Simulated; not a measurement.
# What LDA and r²SCAN cost for ZrAs

The system is a crystal of composition ZrAs. A run at the r²SCAN level (2 atoms, 10×10×10 k mesh) needed 7.2 s, on 2 threads of an Arm Neoverse V2. Every run below took under ten seconds.

Cell: 2 atoms, space group F-43m, edges of 4.284 Å, angles of 60°, 27.79 Å³ per atom. Single points with forces, stress and populations, computed with an electronic-structure code. Settings: a 10×10×10 k mesh; no spin polarisation. Each run used 2 threads of an Arm Neoverse V2.
- LDA (plane waves to 420 eV with PAW): 2.2 s; no gap, pressure −4.5 GPa
- PBEsol (plane waves to 420 eV with PAW): 2.3 s; no gap, pressure −2.7 GPa
- r²SCAN (plane waves to 500 eV with PAW; also fields on a grid): 7.2 s; no gap, pressure −0.8 GPa

No ratio to LDA is drawn for r²SCAN, since the runs differ in settings.

The r²SCAN run was launched with `dft run input.yaml --threads 2 --pin off --max-ram 2662MiB --backend cpu --events-out ev --progress --plain --runs-dir out`.

Each time is the wall time of a single run on a host shared with other jobs, which makes it rough. The times of the program are those of a development build of December 2026. The results hold for the settings shown, and need not be converged.
